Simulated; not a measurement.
# Timings for Li4I4: PBE, RPA@PBE and more

Li4I4 has 8 atoms, and is taken here as neutral and with spin multiplicity 1. A run at the RPA@PBE/def2-TZVP level (256 basis functions) finished in 17 s, on 4 threads of an Arm Neoverse V1, building on an earlier run. Every run below took under a minute.

Neighbour distances: Li–I 2.57 Å. Single points, run with an electronic-structure code. Settings: no search from other starts. Each one ran with 4 threads of an Arm Neoverse V1.

| Method | Basis | Energy (hartree) | Correlation energy (hartree) | HOMO–LUMO gap (eV) | Wall time | Notes |
| --- | --- | --- | --- | --- | --- | --- |
| PBE-D4 | def2-TZVP (256 functions) | −1221.22137 | – | 4.71 | 4.5 s | core potential; started from an earlier run; also forces |
| r²SCAN-D4 | def2-TZVP (256 functions) | −1221.81745 | – | 5.41 | 8.0 s | core potential; started from an earlier run |
| HF | STO-3G (128 functions) | −27432.82554 | – | 11.33 | 2.7 s |  |
| B3LYP-D4 | def2-TZVP (256 functions) | −1221.79831 | – | 5.92 | 8.0 s | core potential; started from an earlier run |
| PBE0-D4 | def2-TZVP (256 functions) | −1221.35421 | – | 6.37 | 8.5 s | core potential; started from an earlier run |
| ωB97X-V | def2-TZVP (256 functions) | −1221.30659 | – | 9.94 | 19 s | core potential; started from an earlier run |
| MP2 | def2-TZVP (256 functions) | −1219.07503 | −2.13986 | – | 8.5 s | 16 frozen orbitals; core potential; started from an earlier run |
| RPA@PBE | def2-TZVP (256 functions) | −1219.65434 | −2.76184 | – | 17 s | 16 frozen orbitals; core potential; started from an earlier run |

No ratio to PBE-D4/def2-TZVP is drawn for the higher levels, since the runs differ in settings.

The RPA@PBE/def2-TZVP run was launched with `dft run in.yaml --threads 4 --pin off --events-out ev --progress --plain --max-ram 4787MiB`.

Times are wall-clock times, each measured once on a shared host, where other jobs can slow it. The times of the program are those of a development build of December 2026. The results hold for the settings shown, and need not be converged.
